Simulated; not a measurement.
The cost of calculations on AlSi2H6F

AlSi2H6F (SMILES [F][AlH][SiH2][SiH3]) has 10 atoms, and is taken here as neutral and with spin multiplicity 1. A run at the CCSD(T)/def2-SVP level (98 basis functions) finished in 3.3 s, on 2 threads of an Arm Neoverse V2. Every run below took under ten seconds.

Neighbour distances include: Si–Si 2.34 Å, Al–Si 2.45 Å, Al–F 1.68 Å, Si–H 1.49 to 1.50 Å. Single points, computed with an electronic-structure code. Hardware for each run: 2 threads of an Arm Neoverse V2.

Method   Basis                       Energy (hartree)  Correlation energy (hartree)  HOMO–LUMO gap (eV)  Dipole (D)  Wall time  Notes
PBE0     def2-TZVPD (223 functions)  −924.53662        –                             5.84                1.51        6.6 s      also forces
MP2      def2-TZVPP (241 functions)  −923.43621        −0.58244                      –                   –           3.6 s      16 frozen orbitals
CCSD(T)  def2-SVP (98 functions)     −922.95427        −0.51991                      –                   –           3.3 s      16 frozen orbitals

No ratio to PBE0/def2-TZVPD is drawn for MP2/def2-TZVPP or CCSD(T)/def2-SVP, since the runs differ in settings.

Another geometry was used too. Neighbour distances include: Si–Si 2.33 Å, Al–Si 2.41 Å, Al–F 1.66 Å, Si–H 1.46 to 1.49 Å. Single point, computed with an electronic-structure code. Settings: def2-SVP (98 functions); no search from other starts. r²SCAN-D4 took 1.5 s on 2 threads of an Arm Neoverse V2. Result: energy −924.45206 hartree.

The CCSD(T)/def2-SVP run was launched with:
    dft run input.yaml --threads 2 --pin off --max-ram 4350MiB --events-out events.jsonl --progress --plain --runs-dir runs

Each time is the wall time of a single run on a host shared with other jobs, which makes it rough. The times of the program are those of a development build of December 2026. Unless noted, its times include a search for a lower state from other starts. Results belong to these settings; their convergence is not shown here.
